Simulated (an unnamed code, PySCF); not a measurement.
# The cost of calculations on C3H11BSSi

C3H11BSSi (SMILES CCB[SiH2]SC) has 17 atoms, and is taken here as neutral and with spin multiplicity 1.

Neighbour distances include: Si–S 2.19 Å, C–S 1.82 Å, B–Si 1.95 Å, C–C 1.53 Å. Single points, run with the unnamed code. Hardware for each run: 4 threads of an Arm Neoverse V1.
- r²SCAN-D4 (def2-SVP, 147 functions; no search from other starts): 2.3 s; energy −832.99492 hartree
- HF (STO-3G, 49 functions): 0.20 s; energy −821.79513 hartree

No cost ratio is given, since the runs differ in settings.

Another geometry was used too. Neighbour distances include: Si–S 2.17 Å, C–S 1.81 Å, B–Si 1.95 Å, C–C 1.53 Å. NMR calculation with field gradients and a triplet excitation, run with PySCF 2.14.0 (with in-house routines). Settings: pcSseg-1 (171 functions); density fitting; PBE0. Result: mean C shielding 164.0 ppm, mean H shielding 28.58 ppm, HOMO–LUMO gap 4.30 eV.

The r²SCAN-D4/def2-SVP run was launched with `dft run input.yaml --threads 4 --pin off --max-ram 7830MiB --events-out events.jsonl --progress --plain --runs-dir runs`.

Each time is the wall time of a single run on a host shared with other jobs, which makes it rough. The times of the unnamed code are those of a development build of December 2026. Unless noted, its times include a search for a lower state from other starts. Results belong to these settings; their convergence is not shown here.
